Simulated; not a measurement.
BSiH2OCl at 2 levels of theory: results, times and hardware

BSiH2OCl (SMILES O=B[SiH2]Cl) has 6 atoms, and is taken here as neutral and with spin multiplicity 3, which need not be its ground state. A run at the PBE0/def2-TZVPD level (184 basis functions) took 71 s, on 1 thread of an AMD EPYC 7R43 (Zen 3). Every run below took under five minutes.

Neighbour distances: Si–Cl 2.07 Å, B–Si 2.00 Å, B–O 1.20 Å, Si–H 1.48 Å. Single point, run with an electronic-structure code. Settings: def2-TZVPD (184 functions); unrestricted. PBE0 took 71 s on 1 thread of an AMD EPYC 7R43 (Zen 3). Result: energy −850.51352 hartree.

Another geometry was used too. Neighbour distances: Si–Cl 2.03 Å, B–Si 1.95 Å, B–O 1.19 Å, Si–H 1.47 Å. Single point, computed with an electronic-structure code. Settings: def2-SVP (74 functions); unrestricted; no search from other starts. r²SCAN-D4 took 14 s on 1 thread of an AMD EPYC 7R43 (Zen 3). Result: energy −850.41434 hartree.

The PBE0/def2-TZVPD run was launched with:
    dft run input.yaml --threads 1 --pin off --max-ram 2610MiB --events-out events.jsonl --progress --plain --runs-dir runs

Times are wall-clock times, each measured once on a host shared with other jobs, which makes it rough. The program was a development build of December 2026, and later builds may differ in speed. Unless noted, its times include a search for a lower state from other starts. Results belong to these settings; their convergence is not shown here.
